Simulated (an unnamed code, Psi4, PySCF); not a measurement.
The cost of calculations on GeH2F2

GeH2F2 has 5 atoms, and is taken here as neutral and with spin multiplicity 1. A run at the CCSD(T)/def2-TZVPP level (138 basis functions) finished in 28 s in the unnamed code, on 4 threads of an Intel Xeon at 2.5 GHz, building on an earlier run.

Neighbour distances: Ge–F 1.73 Å, Ge–H 1.53 Å. Single points, computed with the unnamed code. Settings: no search from other starts; started from an earlier run. Each run used 4 threads of an Intel Xeon at 2.5 GHz.

Method     Basis                       Energy (hartree)  Correlation energy (hartree)  HOMO–LUMO gap (eV)  Dipole (D)  Wall time  Notes
BLYP-D4    def2-TZVP (122 functions)   −2278.09661       –                             7.55                –           2.1 s
PBE-D4     def2-TZVP (122 functions)   −2277.54474       –                             7.55                –           2.4 s
r²SCAN-D4  def2-TZVP (122 functions)   −2277.96184       –                             8.36                2.54        4.5 s      also forces
HF         def2-TZVP (122 functions)   −2275.57589       –                             16.94               –           2.7 s
B3LYP-D4   def2-TZVP (122 functions)   −2278.10438       –                             9.52                –           3.3 s
HSE06-D4   def2-TZVP (122 functions)   −2277.59058       –                             9.24                –           3.1 s
ωB97X-V    def2-TZVP (122 functions)   −2277.79478       –                             14.58               –           5.5 s
B2PLYP     def2-TZVP (122 functions)   −2277.57938       –                             –                   –           5.5 s      11 frozen orbitals
MP2        def2-TZVP (122 functions)   −2276.32676       −0.75084                      –                   –           4.7 s      11 frozen orbitals
RPA@PBE    def2-TZVP (122 functions)   −2276.65426       −1.13773                      –                   –           4.7 s      11 frozen orbitals
CCSD(T)    def2-TZVPP (138 functions)  −2276.36108       −0.78473                      –                   –           28 s       11 frozen orbitals

No ratio to PBE-D4/def2-TZVP is drawn for the higher levels, because of different settings or a start from an earlier run.

Another geometry was used too. Neighbour distances: Ge–F 1.72 Å, Ge–H 1.53 Å. Single points, run with PySCF 2.14.0. Settings: def2-TZVPP (138 functions); density fitting. Each one ran with 1 thread of an Intel Xeon at 2.6 GHz (Ice Lake).

Method     Energy (hartree)  HOMO–LUMO gap (eV)  Dipole (D)  Notes
PBE-D4     −2277.54533       7.56                2.41
r²SCAN-D4  −2277.96243       8.36                2.50
ωB97M-V    −2277.88361       14.17               2.60
PBE-QIDH   −2277.19760       –                   –           16 frozen orbitals

Neighbour distances: Ge–F 1.72 Å, Ge–H 1.53 Å. Single points, computed with Psi4 1.11. Settings: cc-pVDZ (65 functions).

Method  Energy (hartree)  HOMO–LUMO gap (eV)  Dipole (D)  Notes
PBE     −2277.41003       7.61                2.31
M06-L   −2277.84897       8.69                2.55
HSE06   −2277.48076       9.38                2.57        also forces

The CCSD(T)/def2-TZVPP run was launched with:
    dft run in.yaml --threads 4 --pin off --events-out ev --progress --plain --max-ram 3916MiB

Times are wall-clock times, each measured once on a host shared with other jobs, which makes it rough. The times of the unnamed code are those of a development build of December 2026. The results hold for the settings shown, and need not be converged.
